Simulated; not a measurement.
# What r²SCAN and CCSD(T) cost for C2HOSn

C2HOSn (SMILES C#C[O+]=[Sn]) has 5 atoms, and is taken here with a charge of +1 and with spin multiplicity 1. A run at the CCSD(T)/def2-TZVPP level (157 basis functions) took 38 s, on 1 thread of an Intel Xeon at 2.5 GHz (Skylake/Cascade Lake).

Neighbour distances: Sn–O 1.94 Å, C–O 1.32 Å, C–C 1.20 Å, C–H 1.05 Å. Single points, run with an electronic-structure code. Each run used 1 thread of an Intel Xeon at 2.5 GHz (Skylake/Cascade Lake).
- r²SCAN-D4 (def2-SVP, 73 functions; no search from other starts; core potential): 2.8 s; energy −365.86958 hartree
- HF (STO-3G, 43 functions): 1.5 s; energy −6112.26717 hartree

No cost ratio is given, since the runs differ in settings.

Another geometry was used too. Neighbour distances: Sn–O 1.95 Å, C–O 1.27 Å, C–C 1.21 Å, C–H 1.08 Å. Single point, computed with an electronic-structure code. Settings: def2-TZVPP (157 functions); core potential. CCSD(T) (7 frozen orbitals) took 38 s on 1 thread of an Intel Xeon at 2.5 GHz (Skylake/Cascade Lake). Result: energy −365.11347 hartree, correlation energy −0.83974 hartree.

The CCSD(T)/def2-TZVPP run was launched with `dft run input.yaml --threads 1 --pin off --max-ram 2610MiB --events-out events.jsonl --progress --plain --runs-dir runs`.

Times are wall-clock times, each measured once on a host shared with other jobs, which makes it rough. The program was a development build of December 2026, and later builds may differ in speed. Unless noted, its times include a search for a lower state from other starts. The results hold for the settings shown, and need not be converged.
